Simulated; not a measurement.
# C2H5FSi2 at 8 levels of theory: results, times and hardware

C2H5FSi2 has 10 atoms, and is taken here as neutral and with spin multiplicity 1. A run at the CCSD(T)/def2-TZVPP level (247 basis functions) finished in 2.0 min, on 4 threads of an Arm Neoverse V1.

Neighbour distances include: Si–F 1.62 Å, Si–C 1.87 to 1.88 Å, C–C 1.34 Å, Si–H 1.49 Å. Single points, run with an electronic-structure code. Hardware for each run: 4 threads of an Arm Neoverse V1.

| Method | Basis | Energy (hartree) | Correlation energy (hartree) | HOMO–LUMO gap (eV) | Dipole (D) | Wall time | Notes |
| --- | --- | --- | --- | --- | --- | --- | --- |
| PBE-D4 | def2-TZVPP (247 functions) | −757.63853 | – | 2.30 | 1.88 | 3.1 s | also forces |
| r²SCAN-D4 | def2-TZVPP (247 functions) | −757.98891 | – | 2.58 | 1.98 | 5.0 s | also forces |
| PBE0-D4 | def2-TZVPP (247 functions) | −757.70070 | – | 4.25 | – | 3.0 s |  |
| ωB97M-V | def2-TZVPP (247 functions) | −758.03488 | – | 8.38 | 1.97 | 12 s | also forces |
| ωB97X-V | def2-TZVPP (247 functions) | −757.98375 | – | 8.64 | – | 8.0 s |  |
| B2PLYP | def2-TZVPP (247 functions) | −757.77123 | – | – | – | 6.5 s | 13 frozen orbitals |
| MP2 | def2-QZVPP (461 functions) | −756.92676 | −0.85262 | – | – | 23 s | 13 frozen orbitals |
| CCSD(T) | def2-TZVPP (247 functions) | −756.91939 | −0.87134 | – | – | 2.0 min | 13 frozen orbitals |

At the same numerical settings on the same kind of machine, r²SCAN-D4/def2-TZVPP took about 1.6 times as long as PBE-D4/def2-TZVPP, and ωB97M-V/def2-TZVPP about 3.7 times. No ratio to PBE-D4/def2-TZVPP is drawn for the other higher levels, since the runs differ in settings.

The CCSD(T)/def2-TZVPP run was launched with `dft run in.yaml --threads 4 --pin off --events-out ev --progress --plain --max-ram 10444MiB`.

Times are wall-clock times, each measured once on a host shared with other jobs, which makes it rough. The times of the program are those of a development build of December 2026. Unless noted, its times include a search for a lower state from other starts. The results hold for the settings shown, and need not be converged.
